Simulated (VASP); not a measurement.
# Pt4Sb8 at 2 levels of theory: results, times and hardware

The system is a disordered cell of composition Pt4Sb8. A run at the r²SCAN level (12 atoms, 3×3×3 shifted k mesh) finished in 12 min in VASP, with 1 MPI rank on an Intel Xeon Platinum 8488C (Sapphire Rapids).

Cell: 12 atoms, edges of 7.271, 6.700 and 5.932 Å, angles of 85.6°, 82° and 92.3°, 23.75 Å³ per atom. Single point with forces, stress and fields on a grid, computed with VASP 6.6.1. Settings: plane waves to 520 eV with PAW (Pt, Sb); a 2×2×3 k mesh; no spin polarisation. PBEsol took 98 s with 1 MPI rank on an Intel Xeon 6975P-C (Granite Rapids). Result: no gap, pressure −0.7 GPa, largest force 2.731 eV/Å.

The forces show that the atoms are well away from equilibrium.

Another structure of this composition: 12 atoms, edges of 6.057, 7.217 and 6.400 Å, angles of 105.1°, 82.1° and 100.6°, 22.03 Å³ per atom. Single point with forces, stress and fields on a grid, run with VASP 6.6.1. Settings: plane waves to 520 eV with PAW (Pt, Sb); a 3×3×3 shifted k mesh; no spin polarisation. r²SCAN took 12 min with 1 MPI rank on an Intel Xeon Platinum 8488C (Sapphire Rapids). Result: no gap, pressure 6.5 GPa, largest force 3.729 eV/Å.

The forces show that the atoms are well away from equilibrium. The time of r²SCAN includes a first step with PBE, which took 3.4 min. A busy host probably lengthened the run of r²SCAN.

Each step of the r²SCAN run was launched with `mpirun -np 1 vasp_std > vasp.out`.

Each time is the wall time of a single run on a host shared with other jobs, which makes it rough. The 2×2×3 mesh is coarse, and a denser one would cost more. The results hold for the settings shown, and need not be converged.
